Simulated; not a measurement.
# Timings for Re4: PBE, RPA@PBE and more

Re4 has 4 atoms, and is taken here with a charge of +1 and with spin multiplicity 2. A run at the RPA@PBE/def2-TZVP level (160 basis functions) needed 26 s, on 2 threads of an Arm Neoverse V1, building on an earlier run. Every run below took under five minutes.

Neighbour distances: Re–Re 2.27 to 3.25 Å. Single points, computed with an electronic-structure code. Settings: def2-TZVP (160 functions); unrestricted; no search from other starts; core potential; started from an earlier run. Each run used 2 threads of an Arm Neoverse V1.

| Method | Energy (hartree) | Correlation energy (hartree) | Wall time | Notes |
| --- | --- | --- | --- | --- |
| LDA | −312.43705 | – | 7.5 s |  |
| PBE-D4 | −313.07448 | – | 16 s | also forces |
| r²SCAN-D4 | −312.99570 | – | 77 s |  |
| HSE06-D4 | −312.76800 | – | 41 s |  |
| PBE0-D4 | −312.76452 | – | 44 s |  |
| r²SCANh-D4 | −312.87428 | – | 88 s |  |
| MP2 | −311.22421 | −1.47689 | 13 s | no frozen orbitals |
| RPA@PBE | −311.76856 | −2.41326 | 26 s | no frozen orbitals |

No ratio to PBE-D4 is drawn for the higher levels, since the runs differ in settings. ⟨S²⟩ of the unrestricted determinant reaches 7.32, against 0.75 for a pure spin state.

The RPA@PBE run was launched with `dft run in.yaml --threads 2 --pin off --events-out ev --progress --plain --max-ram 4352MiB`.

Times are wall-clock times, each measured once on a shared host, where other jobs can slow it. The program was a development build of December 2026, and later builds may differ in speed. The results hold for the settings shown, and need not be converged.
